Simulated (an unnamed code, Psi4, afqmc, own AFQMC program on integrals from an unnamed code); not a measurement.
# CH3BI: results and run times by method

CH3BI has 6 atoms, and is taken here as neutral and with spin multiplicity 2. A run at the AFQMC/CISD/def2-TZVP level (130 basis functions) finished in afqmc, building on an earlier run.

Neighbour distances: B–I 2.11 Å, B–C 1.55 Å, C–H 1.10 to 1.11 Å. Single points, computed with the unnamed code. Settings: unrestricted; core potential.

| Method | Basis | Energy (hartree) | Correlation energy (hartree) | Wall time | Hardware | Notes |
| --- | --- | --- | --- | --- | --- | --- |
| PBE | def2-TZVP (130 functions) | −362.33331 | – | 2.9 s | 1 thread, AMD EPYC 7R13 (Zen 3) |  |
| r²SCAN | def2-TZVP (130 functions) | −362.52217 | – | 7.0 s | 1 thread, AMD EPYC 7R13 (Zen 3) |  |
| B3LYP | def2-TZVP (130 functions) | −362.54779 | – | 3.7 s | 1 thread, AMD EPYC 7R13 (Zen 3) |  |
| PBE0 | def2-TZVP (130 functions) | −362.37316 | – | 3.8 s | 1 thread, AMD EPYC 7R13 (Zen 3) |  |
| ωB97M-V | def2-TZVP (130 functions) | −362.38338 | – | 15 s | 1 thread, AMD EPYC 7R13 (Zen 3) |  |
| B2PLYP | def2-TZVP (130 functions) | −362.10036 | – | 6.5 s | 1 thread, AMD EPYC 7R13 (Zen 3) | 11 frozen orbitals |
| CCSD(T) | def2-TZVPP (154 functions) | −361.39470 | −0.44163 | 4.3 s | 1 × NVIDIA H100 + 1 thread, AMD EPYC 7R13 (Zen 3) | 11 frozen orbitals |
| CCSD(T) | def2-QZVPP (286 functions) | −361.43265 | −0.47557 | 14 s | 1 × NVIDIA H100 + 1 thread, AMD EPYC 7R13 (Zen 3) | 11 frozen orbitals |

No ratio to PBE/def2-TZVP is drawn for the higher levels, because of different hardware or settings or searches for a lower state.

The geometry is the same as above. Single point, run with afqmc (an in-house AFQMC program). Settings: def2-TZVP (130 functions); unrestricted; 17 correlated electrons; integrals made beforehand. AFQMC/CISD (phaseless, with the CISD trial state; statistical error 0.38 millihartree) result: energy −361.38833 hartree.

Another geometry was used too. Neighbour distances: B–I 2.10 Å, B–C 1.54 Å, C–H 1.09 to 1.10 Å. Single points, computed with Psi4 1.11. Settings: unrestricted; core potential.

| Method | Basis | Energy (hartree) | Dipole (D) | Notes |
| --- | --- | --- | --- | --- |
| PW91 | def2-QZVP (286 functions) | −362.51315 | 1.35 | density fitting |
| M06-L | def2-SVPD (99 functions) | −362.53147 | 1.30 | also forces |
| PBE0 | def2-SVPD (99 functions) | −362.29893 | 1.42 | also forces |

Neighbour distances at the start: B–I 2.17 Å, B–C 1.53 Å, C–H 1.10 to 1.13 Å. Geometry optimisation, run with the unnamed code. Settings: def2-SVP (69 functions); unrestricted; core potential. PBE0 took 21 s on one NVIDIA H100 GPU and 1 thread of an AMD EPYC 7R13 (Zen 3). Result: energy −362.29558 hartree, dipole 1.54 D.

The AFQMC/CISD/def2-TZVP run was launched with `afqmc ham --method phaseless --trial cisd --walkers 900 --populations 20 --least-time 60 --time-step 0.005 --steps-per-block 50 --equilibration-blocks 28 --max-blocks 4000 --target-error 0.00024 --factor-cut 1e-05 --start spin_pure --seed 4321 --release-times 0.24,0.51,0.99,1.5 --release-step 0.03 --release-every 4 --taylor-order 6`.

Each time is the wall time of a single run on a host shared with other jobs, which makes it rough. Other jobs may have used the GPU too. The unnamed code was a development build of December 2026, and later builds may differ in speed. Unless noted, its times include a search for a lower state from other starts. The results hold for the settings shown, and need not be converged.
